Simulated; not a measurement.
# BH3OF at 2 levels of theory: results, times and hardware

BH3OF has 6 atoms, and is taken here as neutral and with spin multiplicity 2. A geometry optimisation at the PBE0/def2-SVP level (57 basis functions) finished in 8.7 s, on 2 threads of an Arm Neoverse V1. Every run below took under ten seconds.

Neighbour distances at the start: B–F 1.33 Å, B–O 1.34 Å, O–H 0.97 Å, B–H 1.20 Å. No bond of normal length joins BH2OF and H, which come within 2.13 Å. Geometry optimisation, run with an electronic-structure code. Settings: def2-SVP (57 functions); unrestricted. PBE0 took 8.7 s on 2 threads of an Arm Neoverse V1. Result: energy −201.36125 hartree, dipole 1.28 D.

Neighbour distances at the start: B–F 1.32 Å, B–O 1.34 Å, O–H 0.98 Å, B–H 1.20 Å. No bond of normal length joins BH2OF and H, which come within 1.86 Å. Geometry optimisation, run with an electronic-structure code. Settings: 6-31G* (51 functions); unrestricted. LDA took 8.6 s on 1 thread of an Arm Neoverse V1. Result: energy −200.22283 hartree, dipole 2.07 D.

The PBE0/def2-SVP run was launched with `dft run input.yaml --threads 2 --pin off --max-ram 3072MiB --backend cpu --events-out ev --progress --plain --runs-dir out`.

Each time is the wall time of a single run on a shared host, where other jobs can slow it. The times of the program are those of a development build of December 2026. Unless noted, its times include a search for a lower state from other starts. Results belong to these settings; their convergence is not shown here.
